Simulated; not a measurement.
# What HF and r²SCAN cost for AlSi2NH

AlSi2NH (SMILES [N]1=[Si]2[Si][AlH-]12) has 5 atoms, and is taken here with a charge of −1 and with spin multiplicity 1. A run at the r²SCAN-D4/def2-SVPD level (100 basis functions) finished in 3.6 s, on 1 thread of an Intel Xeon at 2.7 GHz. Every run below took under ten seconds.

Neighbour distances include: Si–Si 2.30 Å, Al–Si 2.34 to 2.70 Å, Si–N 1.64 Å, Al–N 1.83 Å. Single points, computed with an electronic-structure code. Hardware for each run: 1 thread of an Intel Xeon at 2.7 GHz.

| Method | Basis | Energy (hartree) | Wall time | Notes |
| --- | --- | --- | --- | --- |
| r²SCAN-D4 | def2-SVPD (100 functions) | −876.33143 | 3.6 s | no search from other starts |
| HF | STO-3G (33 functions) | −864.17978 | 0.40 s |  |

No cost ratio is given, since the runs differ in settings.

The r²SCAN-D4/def2-SVPD run was launched with `dft run input.yaml --threads 1 --pin off --max-ram 2610MiB --events-out events.jsonl --progress --plain --runs-dir runs`.

Times are wall-clock times, each measured once on a shared host, where other jobs can slow it. The program was a development build of December 2026, and later builds may differ in speed. Unless noted, its times include a search for a lower state from other starts. Results belong to these settings; their convergence is not shown here.
